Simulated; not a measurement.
# The cost of calculations on C3H4BF3

C3H4BF3 (SMILES BC(=C)C(F)(F)F) has 11 atoms, and is taken here as neutral and with spin multiplicity 1. A run at the CCSD(T)/def2-SVP level (118 basis functions) needed 22 s, on 2 threads of an Intel Xeon Platinum 8488C (Sapphire Rapids). Every run below took under a minute.

Neighbour distances include: C–F 1.34 Å, C–C 1.34 to 1.50 Å, B–C 1.55 Å, C–H 1.09 Å. Single points, computed with an electronic-structure code. Hardware for each run: 2 threads of an Intel Xeon Platinum 8488C (Sapphire Rapids).
- PBE0 (def2-SVPD, 181 functions; also forces): 4.8 s; energy −440.30609 hartree, HOMO–LUMO gap 6.57 eV, dipole 2.57 D
- MP2 (def2-TZVPP, 273 functions; 7 frozen orbitals): 7.5 s; energy −440.40951 hartree, correlation energy −1.31031 hartree
- CCSD(T) (def2-SVP, 118 functions; 7 frozen orbitals): 22 s; energy −439.65739 hartree, correlation energy −1.08802 hartree

No ratio to PBE0/def2-SVPD is drawn for MP2/def2-TZVPP or CCSD(T)/def2-SVP, since the runs differ in settings.

Another geometry was used too. Neighbour distances include: C–F 1.34 to 1.35 Å, C–C 1.34 to 1.51 Å, B–C 1.55 Å, C–H 1.08 Å. Single point, computed with an electronic-structure code. Settings: def2-SVP (118 functions); no search from other starts. r²SCAN-D4 took 1.6 s on 2 threads of an Intel Xeon Platinum 8488C (Sapphire Rapids). Result: energy −440.52164 hartree, HOMO–LUMO gap 4.90 eV.

The CCSD(T)/def2-SVP run was launched with `dft run input.yaml --threads 2 --pin off --max-ram 5220MiB --events-out events.jsonl --progress --plain --runs-dir runs`.

Each time is the wall time of a single run on a host shared with other jobs, which makes it rough. The times of the program are those of a development build of December 2026. Unless noted, its times include a search for a lower state from other starts. The results hold for the settings shown, and need not be converged.
